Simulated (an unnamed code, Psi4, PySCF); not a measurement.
# The cost of calculations on GaH3F

GaH3F (SMILES [F][GaH3-]) has 5 atoms, and is taken here with a charge of −1 and with spin multiplicity 1.

Neighbour distances: Ga–F 1.78 Å, Ga–H 1.55 Å. Single points, computed with the unnamed code. Settings: STO-3G (26 functions). Each one ran with 1 thread of an Arm Neoverse V2.

| Method | Energy (hartree) | Correlation energy (hartree) | Wall time | Notes |
| --- | --- | --- | --- | --- |
| PBE | −2001.88227 | – | 1.1 s |  |
| SVWN5 | −1998.42271 | – | 0.86 s |  |
| r²SCAN | −2002.38287 | – | 2.5 s |  |
| HF | −2000.55023 | – | 0.14 s |  |
| HSE06 | −2002.02105 | – | 1.6 s |  |
| PBE0 | −2002.02980 | – | 1.2 s |  |
| ωB97M-V | −2002.39728 | – | 17 s |  |
| B2PLYP | −2001.84956 | – | 1.7 s | 10 frozen orbitals |
| MP2 | −2000.61574 | −0.06551 | 0.16 s | 10 frozen orbitals |
| RPA@PBE | −2000.71215 | −0.25517 | 2.6 s | 10 frozen orbitals |
| CCSD(T) | −2000.64704 | −0.09681 | 0.22 s | 10 frozen orbitals |
| CCSDT | −2000.64730 | −0.09707 | 0.54 s | 10 frozen orbitals |
| CCSDT(Q) | −2000.65051 | −0.10028 | 0.56 s | 10 frozen orbitals |
| CCSDTQ | −2000.64886 | −0.09863 | 20 s | 10 frozen orbitals |
| full CI | −2000.64900 | – | 13 s | 10 frozen orbitals |

At the same numerical settings on the same kind of machine, ωB97M-V took about 16 times as long as PBE, B2PLYP about 1.6 times and full CI about 12 times. No ratio to PBE is drawn for some of the others, because of different settings, searches for a lower state or a very short run. CCSDTQ lies 1.82 millihartree below CCSD(T).

The geometry is the same as above. Single points, computed with PySCF 2.14.0. Settings: STO-6G (26 functions). Each run used 1 thread of an Arm Neoverse V2.

| Method | Energy (hartree) | Correlation energy (hartree) | HOMO–LUMO gap (eV) | Notes |
| --- | --- | --- | --- | --- |
| PBE | −2014.65421 | – | 3.01 |  |
| r²SCAN | −2015.16298 | – | 3.66 |  |
| PBE0 | −2014.78356 | – | 7.08 |  |
| B2PLYP | −2014.59524 | – | – | 10 frozen orbitals |
| MP2 | −2013.32238 | −0.06475 | – | 10 frozen orbitals |
| CISD | −2013.34248 | −0.08485 | – | 10 frozen orbitals |
| CCSD(T) | −2013.35363 | −0.09599 | – | 10 frozen orbitals |
| CCSDT | −2013.35395 | −0.09632 | – | 10 frozen orbitals |

The highest filled level lies above zero in at least one run, where the extra charge is then held only by the finite basis. CCSDT lies 0.32 millihartree below CCSD(T).

The geometry is the same as above. Single points, computed with Psi4 1.11.

| Method | Basis | Energy (hartree) | Correlation energy (hartree) | HOMO–LUMO gap (eV) | Hardware | Notes |
| --- | --- | --- | --- | --- | --- | --- |
| KT2 | 6-311G** (80 functions) | −2035.97702 | – | 5.38 | 1 thread, AMD EPYC 7B13 (Zen 3) | density fitting; also forces |
| HF | def2-SVP (61 functions) | −2024.14549 | – | 14.23 | 1 thread, Intel Xeon 6975P-C (Granite Rapids) | also forces |
| CAM-B3LYP | cc-pVTZ (115 functions) | −2026.74294 | – | 10.06 | 1 thread, Intel Xeon 6975P-C (Granite Rapids) | also forces |
| CCSD(T) | def2-SVP (61 functions) | −2024.59433 | −0.44884 | – | 1 thread, Intel Xeon Platinum 8581C (Emerald Rapids) | 10 frozen orbitals |

No ratio to KT2/6-311G** is drawn for CAM-B3LYP/cc-pVTZ or CCSD(T)/def2-SVP, since the runs differ in hardware and settings.

The CCSD(T)/def2-SVP run was launched with `psi4 --qcschema input.json -n 1 --memory 1600MB`.

Times are wall-clock times, each measured once on a host shared with other jobs, which makes it rough. The unnamed code was a development build of December 2026, and later builds may differ in speed. Unless noted, its times include a search for a lower state from other starts. Results belong to these settings; their convergence is not shown here.
